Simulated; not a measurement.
# C3H5O at 12 levels of theory: results, times and hardware

C3H5O has 9 atoms, and is taken here as neutral and with spin multiplicity 2. A run at the CCSD(T)/def2-TZVPP level (194 basis functions) took 2.1 min, on 4 threads of an Intel Xeon Platinum 8175M (Skylake).

Neighbour distances: C–O 1.20 Å, C–C 1.48 to 1.52 Å, C–H 1.08 to 1.11 Å. The geometry need not be a minimum. Single points, computed with an electronic-structure code. Settings: unrestricted. Hardware for each run: 4 threads of an Intel Xeon Platinum 8175M (Skylake).

| Method | Basis | Energy (hartree) | Correlation energy (hartree) | Wall time | Notes |
| --- | --- | --- | --- | --- | --- |
| BLYP-D4 | def2-TZVPP (194 functions) | −192.49542 | – | 2.6 s |  |
| PBE-D4 | def2-TZVPP (194 functions) | −192.31586 | – | 2.5 s |  |
| B97M-V | def2-TZVPP (194 functions) | −192.52851 | – | 7.5 s |  |
| r²SCAN-D4 | def2-TZVPP (194 functions) | −192.44381 | – | 4.2 s |  |
| HF | STO-3G (25 functions) | −188.88141 | – | 0.30 s |  |
| B3LYP-D4 | def2-TZVPP (194 functions) | −192.56424 | – | 3.3 s |  |
| PBE0-D4 | def2-TZVPP (194 functions) | −192.32798 | – | 3.1 s |  |
| ωB97M-V | def2-TZVPP (194 functions) | −192.46425 | – | 8.0 s |  |
| B2PLYP | def2-TZVPP (194 functions) | −192.39096 | – | 5.5 s | 4 frozen orbitals |
| MP2 | def2-QZVPP (378 functions) | −192.15378 | −0.74803 | 23 s | 4 frozen orbitals |
| RPA@PBE | def2-TZVPP (194 functions) | −192.50093 | −1.15324 | 5.5 s | 4 frozen orbitals |
| CCSD(T) | def2-TZVPP (194 functions) | −192.15789 | −0.76098 | 2.1 min | 4 frozen orbitals |

No ratio to PBE-D4/def2-TZVPP is drawn for the higher levels, because of different settings or searches for a lower state. ⟨S²⟩ of the unrestricted determinant reaches 0.97, against 0.75 for a pure spin state.

The CCSD(T)/def2-TZVPP run was launched with `dft run in.yaml --threads 4 --pin off --events-out ev --progress --plain --max-ram 9574MiB`.

Each time is the wall time of a single run on a host shared with other jobs, which makes it rough. The program was a development build of December 2026, and later builds may differ in speed. Unless noted, its times include a search for a lower state from other starts. The results hold for the settings shown, and need not be converged.
